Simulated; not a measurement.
# La3AlN4 at 2 levels of theory: results, times and hardware

The system is a crystal of composition La3AlN4. A run at the r²SCAN level (8 atoms, 6×6×6 k mesh) finished in 11 s, on 2 threads of an Arm Neoverse V1. Every run below took under a minute.

Cell: 8 atoms, space group Pm-3m, edges of 5.139 Å, angles of 90°, 16.96 Å³ per atom. Single points with forces, stress and bands on a path, run with an electronic-structure code. Settings: a 6×6×6 k mesh; no spin polarisation. Hardware for each run: 2 threads of an Arm Neoverse V1.
- PBE (plane waves to 420 eV with PAW): 4.2 s; no gap, pressure 0.7 GPa
- r²SCAN (plane waves to 500 eV with PAW): 11 s; no gap, pressure −0.1 GPa

No ratio is drawn from the two times, since the runs differ in settings.

The r²SCAN run was launched with `dft run input.yaml --threads 2 --pin off --max-ram 3686MiB --backend cpu --events-out ev --progress --plain --runs-dir out`.

Times are wall-clock times, each measured once on a shared host, where other jobs can slow it. The program was a development build of December 2026, and later builds may differ in speed. Results belong to these settings; their convergence is not shown here.
